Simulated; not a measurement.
# Timings for CH3F2Si: HF and r²SCAN

CH3F2Si has 7 atoms, and is taken here with a charge of +1 and with spin multiplicity 1. A run at the r²SCAN-D4/def2-SVP level (75 basis functions) finished in 3.6 s, on 1 thread of an Arm Neoverse N1.

Neighbour distances include: Si–F 1.58 Å, Si–C 1.82 Å, Si–H 1.43 Å, F–H 0.94 Å. No bond of normal length joins CH2FSi and HF, which come within 2.37 Å. Single points, computed with an electronic-structure code. Each run used 1 thread of an Arm Neoverse N1.
- r²SCAN-D4 (def2-SVP, 75 functions; no search from other starts): 3.6 s; energy −528.24018 hartree
- HF (STO-3G, 27 functions): 0.22 s; energy −520.42722 hartree

No cost ratio is given, since the runs differ in settings.

The r²SCAN-D4/def2-SVP run was launched with `dft run input.yaml --threads 1 --pin off --max-ram 2610MiB --events-out events.jsonl --progress --plain --runs-dir runs`.

Times are wall-clock times, each measured once on a shared host, where other jobs can slow it. The program was a development build of December 2026, and later builds may differ in speed. Unless noted, its times include a search for a lower state from other starts. Results belong to these settings; their convergence is not shown here.
